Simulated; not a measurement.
# How long does CCSD(T) take for C3H4ClIn?

C3H4ClIn has 9 atoms, and is taken here as neutral and with spin multiplicity 1. A run at the CCSD(T)/def2-TZVPP level (241 basis functions) took 3.3 min, on 4 threads of an AMD EPYC 7R43 (Zen 3). Every run below took under five minutes.

Neighbour distances include: In–C 2.14 to 2.52 Å, C–Cl 1.75 Å, C–C 1.34 to 1.50 Å, In–H 1.70 Å. Single points, computed with an electronic-structure code. Settings: core potential. Each one ran with 4 threads of an AMD EPYC 7R43 (Zen 3).

| Method | Basis | Energy (hartree) | Correlation energy (hartree) | HOMO–LUMO gap (eV) | Dipole (D) | Wall time | Notes |
| --- | --- | --- | --- | --- | --- | --- | --- |
| BLYP-D4 | def2-TZVPP (241 functions) | −766.96327 | – | 3.25 | – | 4.0 s |  |
| revPBE-D4 | def2-TZVPP (241 functions) | −767.00820 | – | 3.39 | – | 4.0 s |  |
| B97M-V | def2-TZVPP (241 functions) | −766.93703 | – | 3.64 | – | 12 s |  |
| r²SCAN-D4 | def2-TZVPP (241 functions) | −767.02031 | – | 3.82 | 2.55 | 7.0 s | also forces |
| HSE06-D4 | def2-TZVPP (241 functions) | −766.74485 | – | 4.45 | – | 5.5 s |  |
| LC-ωPBE | def2-TZVPP (241 functions) | −766.86352 | – | 9.68 | – | 3.9 s |  |
| PBE0-D4 | def2-TZVPP (241 functions) | −766.76091 | – | 5.20 | – | 5.0 s |  |
| B2PLYP | def2-TZVPP (241 functions) | −766.59520 | – | – | – | 9.0 s | 12 frozen orbitals |
| MP2 | def2-QZVPP (443 functions) | −765.83944 | −1.20449 | – | – | 25 s | 12 frozen orbitals |
| RPA@PBE | def2-TZVPP (241 functions) | −766.05643 | −1.50564 | – | – | 9.0 s | 12 frozen orbitals |
| CCSD(T) | def2-TZVPP (241 functions) | −765.65321 | −1.03727 | – | – | 3.3 min | 12 frozen orbitals |

With matching settings and hardware, B2PLYP/def2-TZVPP took about 2.2 times as long as BLYP-D4/def2-TZVPP, RPA@PBE/def2-TZVPP about 2.2 times and CCSD(T)/def2-TZVPP about 49 times. No ratio to BLYP-D4/def2-TZVPP is drawn for r²SCAN-D4/def2-TZVPP or MP2/def2-QZVPP, since the runs differ in settings.

Each time is the wall time of a single run on a shared host, where other jobs can slow it. The times of the program are those of a development build of December 2026. Unless noted, its times include a search for a lower state from other starts. Results belong to these settings; their convergence is not shown here.
